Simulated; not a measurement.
# SiNH8OF: results and run times by method

SiNH8OF has 12 atoms, and is taken here as neutral and with spin multiplicity 1. A run at the CCSD(T)/def2-TZVPP level (247 basis functions) took 2.0 min, on 4 threads of an Arm Neoverse V2. Every run below took under five minutes.

Neighbour distances: Si–N 1.83 Å, Si–H 1.48 to 1.51 Å, O–H 0.96 to 1.19 Å, N–H 1.01 to 1.02 Å. No bond of normal length joins SiNH5, H3O and F, which come within 1.18 Å. The geometry comes from a search for a transition state. Single points, run with an electronic-structure code. Each run used 4 threads of an Arm Neoverse V2.

| Method | Basis | Energy (hartree) | Correlation energy (hartree) | HOMO–LUMO gap (eV) | Wall time | Notes |
| --- | --- | --- | --- | --- | --- | --- |
| LDA | def2-TZVPP (247 functions) | −521.43295 | – | – | 1.0 s |  |
| PBE-D4 | def2-TZVPP (247 functions) | −523.86971 | – | – | 1.5 s |  |
| B97M-V | def2-TZVPP (247 functions) | −524.10951 | – | – | 6.5 s |  |
| r²SCAN-D4 | def2-TZVPP (247 functions) | −524.12820 | – | – | 3.1 s |  |
| HF | STO-3G (32 functions) | −515.77150 | – | – | 0.10 s |  |
| B3LYP-D4 | def2-TZVPP (247 functions) | −524.30554 | – | – | 1.9 s |  |
| PBE0-D4 | def2-TZVPP (247 functions) | −523.90040 | – | 8.03 | 2.0 s |  |
| ωB97M-V | def2-TZVPP (247 functions) | −524.14803 | – | – | 6.0 s |  |
| PBE-QIDH | def2-TZVPP (247 functions) | −523.78428 | – | – | 4.0 s | 8 frozen orbitals |
| MP2 | def2-QZVPP (481 functions) | −523.46162 | −0.99458 | – | 18 s | 8 frozen orbitals |
| RPA@PBE | def2-TZVPP (247 functions) | −523.86732 | −1.47834 | – | 4.2 s | 8 frozen orbitals |
| CCSD(T) | def2-TZVPP (247 functions) | −523.43101 | −0.98385 | – | 2.0 min | 8 frozen orbitals |

At the same numerical settings on the same kind of machine, PBE-QIDH/def2-TZVPP took about 2.6 times as long as PBE-D4/def2-TZVPP, RPA@PBE/def2-TZVPP about 2.8 times and CCSD(T)/def2-TZVPP about 82 times. No ratio to PBE-D4/def2-TZVPP is drawn for MP2/def2-QZVPP, since the runs differ in settings.

The CCSD(T)/def2-TZVPP run was launched with `dft run in.yaml --threads 4 --pin off --events-out ev --progress --plain --max-ram 9574MiB`.

Times are wall-clock times, each measured once on a shared host, where other jobs can slow it. The times of the program are those of a development build of December 2026. Unless noted, its times include a search for a lower state from other starts. Results belong to these settings; their convergence is not shown here.
